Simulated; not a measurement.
# The cost of calculations on C2H5BO

C2H5BO has 9 atoms, and is taken here as neutral and with spin multiplicity 1. A run at the CCSD(T)/def2-TZVPP level (194 basis functions) took 45 s, on 2 threads of an Arm Neoverse V2.

Neighbour distances include: B–O 1.69 Å, C–C 1.21 Å, B–C 1.55 Å, O–H 0.97 Å. Single points, run with an electronic-structure code. Settings: def2-TZVPP (194 functions). Each one ran with 2 threads of an Arm Neoverse V2.
- PBE-D4: 1.5 s; energy −179.06810 hartree
- r²SCAN-D4: 3.1 s; energy −179.19153 hartree
- B3LYP-D4: 2.2 s; energy −179.31757 hartree
- PBE0-D4: 1.9 s; energy −179.08146 hartree, HOMO–LUMO gap 6.72 eV
- ωB97M-V: 6.5 s; energy −179.22166 hartree
- CCSD(T) (4 frozen orbitals): 45 s; energy −178.92925 hartree, correlation energy −0.73085 hartree

On like hardware and at like settings, r²SCAN-D4 took about 2.1 times as long as PBE-D4, ωB97M-V about 4.5 times and CCSD(T) about 31 times.

The CCSD(T) run was launched with `dft run in.yaml --threads 2 --pin off --events-out ev --progress --plain --max-ram 4352MiB`.

Times are wall-clock times, each measured once on a host shared with other jobs, which makes it rough. The program was a development build of December 2026, and later builds may differ in speed. Unless noted, its times include a search for a lower state from other starts. The results hold for the settings shown, and need not be converged.
